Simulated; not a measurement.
# The cost of calculations on Ti2RePd

The system is a crystal of composition Ti2RePd. A relaxation of cell and atoms at the r²SCAN level (4 atoms, 14×14×14 k mesh) needed 2.3 min, on 1 thread of an Arm Neoverse V1. Every run below took under five minutes.

Starting cell: 4 atoms, space group Fm-3m, edges of 4.414 Å, angles of 60°, 15.21 Å³ per atom. Relaxations of cell and atoms, computed with an electronic-structure code. Settings: a 14×14×14 k mesh; no spin polarisation. Each one ran with 1 thread of an Arm Neoverse V1.
- PBE (plane waves to 420 eV with PAW): 51 s; relaxed volume 15.42 Å³/atom, no gap
- r²SCAN (plane waves to 500 eV with PAW): 2.3 min; relaxed volume 15.17 Å³/atom, no gap

No ratio is drawn from the two times, since the runs differ in settings.

The r²SCAN run was launched with `dft run input.yaml --threads 1 --pin off --max-ram 2560MiB --backend cpu --events-out ev --progress --plain --runs-dir out`.

Each time is the wall time of a single run on a shared host, where other jobs can slow it. The times of the program are those of a development build of December 2026. The results hold for the settings shown, and need not be converged.
